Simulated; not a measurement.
# The cost of calculations on C2H6FNO2W

C2H6FNO2W (SMILES C[N]=[W](=[O])([F])[O]C) has 13 atoms, and is taken here as neutral and with spin multiplicity 1. A run at the CCSD(T)/def2-TZVPP level (326 basis functions) needed 35 s, on one NVIDIA H100 GPU and 2 threads of an AMD EPYC 7R13 (Zen 3).

Neighbour distances include: W–F 1.88 Å, W–O 1.71 to 1.87 Å, W–N 1.74 Å, C–O 1.41 Å. Single points, run with an electronic-structure code. Settings: core potential. Each run used one NVIDIA H100 GPU and 2 threads of an AMD EPYC 7R13 (Zen 3).

| Method | Basis | Energy (hartree) | Correlation energy (hartree) | HOMO–LUMO gap (eV) | Dipole (D) | Wall time | Notes |
| --- | --- | --- | --- | --- | --- | --- | --- |
| LDA | def2-TZVPP (326 functions) | −449.33620 | – | 4.35 | – | 13 s |  |
| revPBE-D4 | def2-TZVPP (326 functions) | −452.30810 | – | 4.43 | – | 11 s |  |
| B97M-V | def2-TZVPP (326 functions) | −452.22619 | – | 4.88 | – | 15 s |  |
| r²SCAN-D4 | def2-TZVPP (326 functions) | −452.17280 | – | 4.79 | 3.79 | 14 s | also forces |
| HSE06-D4 | def2-TZVPP (326 functions) | −451.87155 | – | 5.79 | – | 13 s |  |
| PBE0-D4 | def2-TZVPP (326 functions) | −451.89034 | – | 6.57 | – | 13 s |  |
| ωB97X-V | def2-TZVPP (326 functions) | −452.14162 | – | 11.05 | – | 9.0 s |  |
| B2PLYP | def2-TZVPP (326 functions) | −451.94462 | – | – | – | 12 s | 6 frozen orbitals |
| MP2 | def2-QZVPP (603 functions) | −451.50495 | −1.95522 | – | – | 20 s | 6 frozen orbitals |
| RPA@PBE | def2-TZVPP (326 functions) | −452.07235 | −2.65377 | – | – | 14 s | 6 frozen orbitals |
| CCSD(T) | def2-TZVPP (326 functions) | −451.37571 | −1.84480 | – | – | 35 s | 6 frozen orbitals |

No ratio to LDA/def2-TZVPP is drawn for the higher levels, because of different settings or a GPU on a shared host.

The CCSD(T)/def2-TZVPP run was launched with `dft run in.yaml --threads 2 --pin off --events-out ev --progress --plain --max-ram 32768MiB --backend cuda --devices 0, --max-vram 18GiB`.

Times are wall-clock times, each measured once on a host shared with other jobs, which makes it rough. Other jobs may have used the GPU too. The times of the program are those of a development build of December 2026. Unless noted, its times include a search for a lower state from other starts. Results belong to these settings; their convergence is not shown here.
